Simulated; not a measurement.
# C3Si: results and run times by method

C3Si has 4 atoms, and is taken here with a charge of +1 and with spin multiplicity 2. A run at the CCSD(T)/def2-TZVPP level (135 basis functions) needed 7.0 s, on 4 threads of an Arm Neoverse V2, building on an earlier run.

Neighbour distances: Si–C 1.85 Å, C–C 1.44 to 1.49 Å. Single points, run with an electronic-structure code. Settings: unrestricted; no search from other starts; started from an earlier run. Hardware for each run: 4 threads of an Arm Neoverse V2.
- PBE-D4 (def2-TZVP, 130 functions): 1.1 s; energy −402.99308 hartree
- r²SCAN-D4 (def2-TZVP, 130 functions): 2.8 s; energy −403.17826 hartree
- PBE0-D4 (def2-TZVP, 130 functions): 1.3 s; energy −403.01312 hartree
- CCSD(T) (def2-TZVPP, 135 functions; 8 frozen orbitals): 7.0 s; energy −402.57606 hartree, correlation energy −0.53375 hartree

No ratio to PBE-D4/def2-TZVP is drawn for r²SCAN-D4/def2-TZVP, PBE0-D4/def2-TZVP or CCSD(T)/def2-TZVPP, because of different settings or a start from an earlier run.

The CCSD(T)/def2-TZVPP run was launched with `dft run in.yaml --threads 4 --pin off --events-out ev --progress --plain --max-ram 3916MiB`.

Each time is the wall time of a single run on a shared host, where other jobs can slow it. The times of the program are those of a development build of December 2026. The results hold for the settings shown, and need not be converged.
